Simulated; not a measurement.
# How long does CCSD(T) take for AlBSiH3F?

AlBSiH3F has 7 atoms, and is taken here as neutral and with spin multiplicity 1. A run at the CCSD(T)/def2-TZVPP level (188 basis functions) took 16 s, on 2 threads of an Intel Xeon 6975P-C (Granite Rapids). Every run below took under a minute.

Neighbour distances include: Al–Si 2.52 Å, Al–F 1.65 Å, B–Si 1.82 Å, Al–B 2.33 Å. Single points, run with an electronic-structure code. Settings: def2-TZVPP (188 functions). Each run used 2 threads of an Intel Xeon 6975P-C (Granite Rapids).

| Method | Energy (hartree) | Correlation energy (hartree) | HOMO–LUMO gap (eV) | Wall time | Notes |
| --- | --- | --- | --- | --- | --- |
| PBE-D4 | −658.08125 | – | – | 1.2 s |  |
| r²SCAN-D4 | −658.38757 | – | – | 1.9 s |  |
| B3LYP-D4 | −658.55550 | – | – | 1.6 s |  |
| PBE0-D4 | −658.13325 | – | 4.66 | 1.4 s |  |
| ωB97M-V | −658.42151 | – | – | 4.2 s |  |
| CCSD(T) | −657.39531 | −0.61010 | – | 16 s | 12 frozen orbitals |

On like hardware and at like settings, r²SCAN-D4 took about 1.6 times as long as PBE-D4, ωB97M-V about 3.5 times and CCSD(T) about 13 times.

The CCSD(T) run was launched with `dft run in.yaml --threads 2 --pin off --events-out ev --progress --plain --max-ram 4352MiB`.

Times are wall-clock times, each measured once on a shared host, where other jobs can slow it. The program was a development build of December 2026, and later builds may differ in speed. Unless noted, its times include a search for a lower state from other starts. Results belong to these settings; their convergence is not shown here.
